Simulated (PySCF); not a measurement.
# C3N3Sm: results and run times by method

C3N3Sm has 7 atoms, and is taken here with a charge of −1 and with spin multiplicity 1. A run at the TPSSh level (115 basis functions) needed 8.7 s in PySCF, on 2 threads of an Arm Neoverse V1, building on an earlier run. Every run below took under ten seconds.

Neighbour distances: Sm–C 2.64 Å, C–N 1.18 Å. Single points with forces, computed with PySCF 2.14.0. Settings: Sm lcecp-0-SVP with ECP52, C def2-SVP, N def2-SVP (115 functions); density fitting; 6 f electrons in the core, outside the multiplicity; started from an earlier run. Each one ran with 2 threads of an Arm Neoverse V1.

| Method | Energy (hartree) | HOMO–LUMO gap (eV) | Wall time |
| --- | --- | --- | --- |
| revPBE | −307.27114 | 4.32 | 6.1 s |
| TPSS | −307.35868 | 4.66 | 8.9 s |
| HF | −305.32785 | 11.47 | 3.4 s |
| TPSSh | −307.31445 | 5.52 | 8.7 s |

No ratio to revPBE is drawn for TPSS or TPSSh, because of a start from an earlier run.

The TPSSh run was launched with `OMP_NUM_THREADS=2 python run.py`.

Times are wall-clock times, each measured once on a host shared with other jobs, which makes it rough. The results hold for the settings shown, and need not be converged.
